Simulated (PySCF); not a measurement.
# The cost of calculations on C6H9FO2

C6H9FO2 (SMILES COC1(F)C=COCC1) has 18 atoms, and is taken here as neutral and with spin multiplicity 1. An NMR calculation at the PBE0/pcSseg-1 level (198 basis functions) finished in 22 s in PySCF, on 1 thread of an Intel Xeon 6975P-C (Granite Rapids). Every run below took under a minute.

Neighbour distances: C–F 1.40 Å, C–O 1.34 to 1.42 Å, C–C 1.34 to 1.53 Å, C–H 1.09 to 1.11 Å. NMR calculations, computed with PySCF 2.14.0 (with in-house routines). Settings: pcSseg-1 (198 functions); density fitting. Each run used 1 thread of an Intel Xeon 6975P-C (Granite Rapids).
- PBE0 (continuum solvent, dichloromethane): 22 s; mean C shielding 98.1 ppm, mean H shielding 27.42 ppm, HOMO–LUMO gap 7.23 eV
- ωB97X-D: 27 s; mean C shielding 97.9 ppm, mean H shielding 27.71 ppm, HOMO–LUMO gap 10.91 eV

No ratio is drawn from the two times, since the runs differ in settings.

Each time is the wall time of a single run on a shared host, where other jobs can slow it. Results belong to these settings; their convergence is not shown here.
